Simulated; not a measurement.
# What HF and r²SCAN cost for ZnSiNH2Cl

ZnSiNH2Cl (SMILES [SiH2]=[N][Zn][Cl]) has 6 atoms, and is taken here as neutral and with spin multiplicity 1. A run at the r²SCAN-D4/def2-SVP level (91 basis functions) took 2.1 s, on 2 threads of an Arm Neoverse V2. Every run below took under ten seconds.

Neighbour distances: Zn–Cl 2.08 Å, Zn–N 1.82 Å, Si–N 1.61 Å, Si–H 1.46 to 1.47 Å. Single points, computed with an electronic-structure code. Each one ran with 2 threads of an Arm Neoverse V2.
- r²SCAN-D4 (def2-SVP, 91 functions; no search from other starts): 2.1 s; energy −2584.43199 hartree, HOMO–LUMO gap 3.68 eV
- HF (STO-3G, 43 functions): 0.64 s; energy −2552.37288 hartree

No cost ratio is given, since the runs differ in settings.

The r²SCAN-D4/def2-SVP run was launched with `dft run input.yaml --threads 2 --pin off --max-ram 4350MiB --events-out events.jsonl --progress --plain --runs-dir runs`.

Each time is the wall time of a single run on a host shared with other jobs, which makes it rough. The times of the program are those of a development build of December 2026. Unless noted, its times include a search for a lower state from other starts. Results belong to these settings; their convergence is not shown here.
